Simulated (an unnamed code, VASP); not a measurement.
# ZnBr2 at 6 levels of theory: results, times and hardware

The system is a crystal of composition ZnBr2. A run at the HSE06 level (3 atoms, 4×4×4 k mesh) needed 15 min in VASP, with 1 MPI rank on an AMD EPYC (Zen 5).

Cell: 3 atoms, space group Fm-3m, edges of 4.732 Å, angles of 60°, 24.97 Å³ per atom. Single points, run with VASP 6.6.1. Settings: a 4×4×4 k mesh; no spin polarisation.

| Method | Basis | Gap (eV) | Pressure (GPa) | Wall time | Hardware |
| --- | --- | --- | --- | --- | --- |
| PBE | PAW (Br, Zn), 500 eV | none | 1.5 | 10 s | 1 MPI rank, AMD EPYC (Zen 5) |
| r²SCAN | PAW (Br, Zn), 550 eV | 0.17 | −0.1 | 43 s | 1 MPI rank, Intel Xeon |
| HF | PAW (Br, Zn), 400 eV | 7.61 | 4.3 | 19 min | 1 MPI rank, AMD EPYC (Zen 5) |
| HSE06 | PAW (Br, Zn), 400 eV | 0.67 | −0.2 | 15 min | 1 MPI rank, AMD EPYC (Zen 5) |
| PBE0 | PAW (Br, Zn), 400 eV | 1.34 | −0.3 | 9.6 min | 1 MPI rank, Intel Xeon |

With matching settings and hardware, HSE06 took about 0.78 times as long as HF. A ratio under one can come from fewer iterations or a quieter host. No ratio to HF is drawn for PBE0, since the runs differ in hardware and settings. The times of r²SCAN, HF, HSE06 and PBE0 include a first step with PBE, which took 14 s, 9.6 s, 9.6 s and 7.3 s.

The cell is the same as above. Single points with forces and stress, run with the unnamed code. Settings: a 4×4×4 k mesh; no spin polarisation.

| Method | Basis | Gap (eV) | Pressure (GPa) | Hardware | Notes |
| --- | --- | --- | --- | --- | --- |
| PBE | PAW, 420 eV | none | 1.4 | 4 threads, Arm Neoverse V1 |  |
| r²SCAN | PAW, 500 eV | 0.18 | 0.0 | 4 threads, Arm Neoverse N1 | also fields on a grid |
| HSE06 | PAW, 420 eV | 0.69 | 0.0 | 4 threads, Arm Neoverse N1 | also fields on a grid |

No ratio to PBE is drawn for r²SCAN or HSE06, since the runs differ in hardware and settings. HSE06 gives a gap of 0.69 eV where PBE gives none.

Starting cell: 3 atoms, space group Fm-3m, edges of 4.682 Å, angles of 60°, 24.19 Å³ per atom. Relaxation of cell and atoms, computed with VASP 6.6.1. Settings: plane waves to 550 eV with PAW (Br, Zn); a 6×6×6 k mesh; no spin polarisation. r²SCAN+rVV10 took 5.3 min with 1 MPI rank on an Intel Xeon (Emerald Rapids). Result: relaxed volume 24.56 Å³/atom, gap 0.19 eV.

The time of r²SCAN+rVV10 includes a first relaxation with PBE, which took 20 s.

Each step of the HSE06 (VASP) run was launched with `mpirun -np 1 vasp_std > vasp.out`.

Times are wall-clock times, each measured once on a host shared with other jobs, which makes it rough. Gaps are read on the k mesh, which can miss the band edges. The results hold for the settings shown, and need not be converged.
